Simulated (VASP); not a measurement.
# The cost of calculations on Y

The system is a crystal of composition Y. A run at the r²SCAN level (2 atoms, 6×6×6 k mesh) finished in 3.3 min in VASP, with 1 MPI rank on an AMD EPYC 7R43 (Zen 3). Every run below took under five minutes.

Cell: 2 atoms, space group I4_1/amd, edges of 4.791 Å, angles of 97.4°, 97.4° and 137.8°, 34.46 Å³ per atom. Single points with forces and stress, run with VASP 6.6.1. Settings: a 6×6×6 k mesh; no spin polarisation.

| Method | Basis | Gap (eV) | Pressure (GPa) | Wall time | Hardware |
| --- | --- | --- | --- | --- | --- |
| PBE | PAW (Y_sv), 500 eV | none | −1.6 | 50 s | 1 MPI rank, Intel Xeon Platinum 8259CL (Cascade Lake) |
| PBEsol | PAW (Y_sv), 500 eV | none | −3.3 | 43 s | 1 MPI rank, Intel Xeon (Emerald Rapids) |
| r²SCAN | PAW (Y_sv), 520 eV | none | −1.4 | 3.3 min | 1 MPI rank, AMD EPYC 7R43 (Zen 3) |

No ratio to PBE is drawn for r²SCAN, since the runs differ in hardware and settings. The time of r²SCAN includes a first step with PBE, which took 32 s.

Each step of the r²SCAN run was launched with `mpirun -np 1 vasp_std > vasp.out`.

Each time is the wall time of a single run on a shared host, where other jobs can slow it. Results belong to these settings; their convergence is not shown here.
